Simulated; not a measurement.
# WN3H4F: results and run times by method

WN3H4F has 9 atoms, and is taken here with a charge of +1 and with spin multiplicity 2. A run at the PBE0/def2-TZVPD level (230 basis functions) finished in 50 s, on 2 threads of an Intel Xeon Platinum 8488C (Sapphire Rapids). Every run below took under a minute.

Neighbour distances: W–F 1.89 Å, W–N 1.75 to 1.94 Å, N–H 1.01 to 1.02 Å. Single point, run with an electronic-structure code. Settings: def2-TZVPD (230 functions); unrestricted; core potential. PBE0 took 50 s on 2 threads of an Intel Xeon Platinum 8488C (Sapphire Rapids). Result: energy −333.21106 hartree.

Another geometry was used too. Neighbour distances: W–F 2.11 Å, W–N 1.96 to 2.18 Å, N–H 1.13 Å. The geometry need not be a minimum. Single point with forces, computed with an electronic-structure code. Settings: def2-mTZVP (124 functions); unrestricted; density fitting; scalar-relativistic; core potential. BLYP took 10 s on 4 threads of an Arm Neoverse V1. Result: energy −333.51203 hartree.

The PBE0/def2-TZVPD run was launched with `dft run input.yaml --threads 2 --pin off --max-ram 5220MiB --events-out events.jsonl --progress --plain --runs-dir runs`.

Times are wall-clock times, each measured once on a shared host, where other jobs can slow it. The times of the program are those of a development build of December 2026. Unless noted, its times include a search for a lower state from other starts. The results hold for the settings shown, and need not be converged.
